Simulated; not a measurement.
# What HF and r²SCAN cost for Si2SbHBrF

Si2SbHBrF has 6 atoms, and is taken here as neutral and with spin multiplicity 1. A run at the r²SCAN-D4/def2-SVP level (113 basis functions) took 1.4 s, on 2 threads of an Intel Xeon 6975P-C (Granite Rapids). Every run below took under ten seconds.

Neighbour distances: Sb–Br 2.63 Å, Si–Sb 2.50 to 2.75 Å, Si–F 1.66 Å, Si–H 1.49 Å. Single points, computed with an electronic-structure code. Hardware for each run: 2 threads of an Intel Xeon 6975P-C (Granite Rapids).

| Method | Basis | Energy (hartree) | HOMO–LUMO gap (eV) | Wall time | Notes |
| --- | --- | --- | --- | --- | --- |
| r²SCAN-D4 | def2-SVP (113 functions) | −3493.23093 | 0.75 | 1.4 s | no search from other starts; core potential |
| HF | STO-3G (69 functions) | −9465.77224 | – | 0.82 s |  |

No cost ratio is given, since the runs differ in settings.

The r²SCAN-D4/def2-SVP run was launched with `dft run input.yaml --threads 2 --pin off --max-ram 4350MiB --events-out events.jsonl --progress --plain --runs-dir runs`.

Each time is the wall time of a single run on a host shared with other jobs, which makes it rough. The times of the program are those of a development build of December 2026. Unless noted, its times include a search for a lower state from other starts. Results belong to these settings; their convergence is not shown here.
